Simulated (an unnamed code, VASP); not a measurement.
# Mg2H: PBEsol and r²SCAN

The system is a crystal of composition Mg2H. A relaxation of cell and atoms at the r²SCAN level (3 atoms, 18×18×8 k mesh) needed 20 s in the unnamed code, on 1 thread of an AMD EPYC 9R45 (Zen 5).

Starting cell: 3 atoms, space group P-3m1, edges of 3.223, 3.223 and 5.021 Å, angles of 90°, 90° and 120°, 15.06 Å³ per atom. Relaxation of cell and atoms, computed with the unnamed code. Settings: plane waves to 500 eV with PAW; an 18×18×8 k mesh; no spin polarisation. r²SCAN took 20 s on 1 thread of an AMD EPYC 9R45 (Zen 5). Result: relaxed volume 15.09 Å³/atom, no gap.

Another cell: 3 atoms, space group P-3m1, edges of 3.235, 3.235 and 4.989 Å, angles of 90°, 90° and 120°, 15.07 Å³ per atom. Single point with forces and stress, computed with VASP 6.6.1. Settings: plane waves to 600 eV with PAW (H, Mg); a 12×12×4 k mesh; no spin polarisation; PBEsol. Result: no gap, pressure 0.0 GPa, largest force 0.006 eV/Å.

The r²SCAN run was launched with `dft run input.yaml --threads 1 --pin off --max-ram 2560MiB --backend cpu --events-out ev --progress --plain --runs-dir out`.

Each time is the wall time of a single run on a host shared with other jobs, which makes it rough. The times of the unnamed code are those of a development build of December 2026. Results belong to these settings; their convergence is not shown here.
